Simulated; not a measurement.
# What PBE and RPA@PBE cost for Ir3

Ir3 has 3 atoms, and is taken here with a charge of −1 and with spin multiplicity 3, which need not be its ground state. A run at the RPA@PBE/def2-TZVPD level (129 basis functions) finished in 6.0 s, on 4 threads of an Arm Neoverse V2, building on an earlier run. Every run below took under five minutes.

Neighbour distances: Ir–Ir 2.35 to 2.46 Å. Single points, computed with an electronic-structure code. Settings: def2-TZVPD (129 functions); unrestricted; no search from other starts; core potential; started from an earlier run. Each one ran with 4 threads of an Arm Neoverse V2.

| Method | Energy (hartree) | Correlation energy (hartree) | Wall time | Notes |
| --- | --- | --- | --- | --- |
| BLYP-D4 | −313.02792 | – | 8.5 s |  |
| PBE-D4 | −313.19624 | – | 3.8 s |  |
| r²SCAN-D4 | −313.17428 | – | 9.5 s |  |
| HF | −310.31354 | – | 11 s |  |
| CAM-B3LYP-D4 | −312.80072 | – | 14 s |  |
| LC-ωPBE | −312.96152 | – | 13 s |  |
| ωB97M-V | −312.65827 | – | 67 s |  |
| RPA@PBE | −311.98167 | −1.87106 | 6.0 s | no frozen orbitals |

No ratio to PBE-D4 is drawn for the higher levels, because of a start from an earlier run. The highest filled level lies above zero in at least one run, where the extra charge is then held only by the finite basis. ⟨S²⟩ of the unrestricted determinant reaches 4.75, against 2.00 for a pure spin state.

The RPA@PBE run was launched with `dft run in.yaml --threads 4 --pin off --events-out ev --progress --plain --max-ram 3916MiB`.

Each time is the wall time of a single run on a host shared with other jobs, which makes it rough. The program was a development build of December 2026, and later builds may differ in speed. The results hold for the settings shown, and need not be converged.
